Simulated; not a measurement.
Timings for CH4FGaO: r²SCAN, CCSD(T) and more

CH4FGaO (SMILES C[OH+][Ga][F]) has 8 atoms, and is taken here with a charge of +1 and with spin multiplicity 2. A run at the CCSD(T)/def2-SVP level (94 basis functions) took 20 s, on 2 threads of an Intel Xeon Platinum 8488C (Sapphire Rapids). Every run below took under a minute.

Neighbour distances include: Ga–F 1.73 Å, Ga–O 1.96 Å, C–O 1.47 Å, O–H 0.97 Å. Single points, computed with an electronic-structure code. Settings: unrestricted. Each one ran with 2 threads of an Intel Xeon Platinum 8488C (Sapphire Rapids).

Method   Basis                       Energy (hartree)  Correlation energy (hartree)  Wall time  Notes
PBE0     def2-TZVPD (207 functions)  −2139.79224       –                             7.8 s      also forces
MP2      def2-TZVPP (197 functions)  −2138.48069       −0.85122                      4.5 s      12 frozen orbitals
CCSD(T)  def2-SVP (94 functions)     −2137.84497       −0.72886                      20 s       12 frozen orbitals

No ratio to PBE0/def2-TZVPD is drawn for MP2/def2-TZVPP or CCSD(T)/def2-SVP, since the runs differ in settings.

Another geometry was used too. Neighbour distances include: Ga–F 1.81 Å, Ga–O 2.31 Å, C–O 1.42 Å, O–H 0.97 Å. Single point, run with an electronic-structure code. Settings: def2-SVP (94 functions); unrestricted; no search from other starts. r²SCAN-D4 took 1.9 s on 2 threads of an Intel Xeon Platinum 8488C (Sapphire Rapids). Result: energy −2139.61871 hartree.

The CCSD(T)/def2-SVP run was launched with:
    dft run input.yaml --threads 2 --pin off --max-ram 4350MiB --events-out events.jsonl --progress --plain --runs-dir runs

Each time is the wall time of a single run on a shared host, where other jobs can slow it. The program was a development build of December 2026, and later builds may differ in speed. Unless noted, its times include a search for a lower state from other starts. The results hold for the settings shown, and need not be converged.
